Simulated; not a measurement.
# What MP2 and ωB97X-V cost for GeHIClF

GeHIClF has 5 atoms, and is taken here with a charge of +1 and with spin multiplicity 2. A run at the ωB97X-V/def2-TZVPD level (208 basis functions) took 97 s, on 4 threads of an Arm Neoverse N1. Every run below took under five minutes.

Neighbour distances: Ge–I 2.48 Å, Ge–Cl 2.13 Å, Ge–F 1.72 Å, Ge–H 1.53 Å. Single point, computed with an electronic-structure code. Settings: STO-3G (60 functions); unrestricted. MP2 (33 frozen orbitals) took 6.0 s on 4 threads of an Arm Neoverse N1. Result: energy −9455.54776 hartree, correlation energy −0.06199 hartree.

Another geometry was used too. Neighbour distances: Ge–I 2.28 Å, Ge–Cl 1.96 Å, Ge–F 1.59 Å, Ge–H 1.41 Å. The geometry need not be a minimum. Single point, run with an electronic-structure code. Settings: def2-TZVPD (208 functions); unrestricted; core potential. ωB97X-V took 97 s on 4 threads of an Arm Neoverse N1. Result: energy −2934.79986 hartree.

The ωB97X-V/def2-TZVPD run was launched with `dft run in.yaml --threads 4 --pin off --events-out ev --progress --plain --max-ram 10444MiB`.

Times are wall-clock times, each measured once on a host shared with other jobs, which makes it rough. The program was a development build of December 2026, and later builds may differ in speed. Unless noted, its times include a search for a lower state from other starts. Results belong to these settings; their convergence is not shown here.
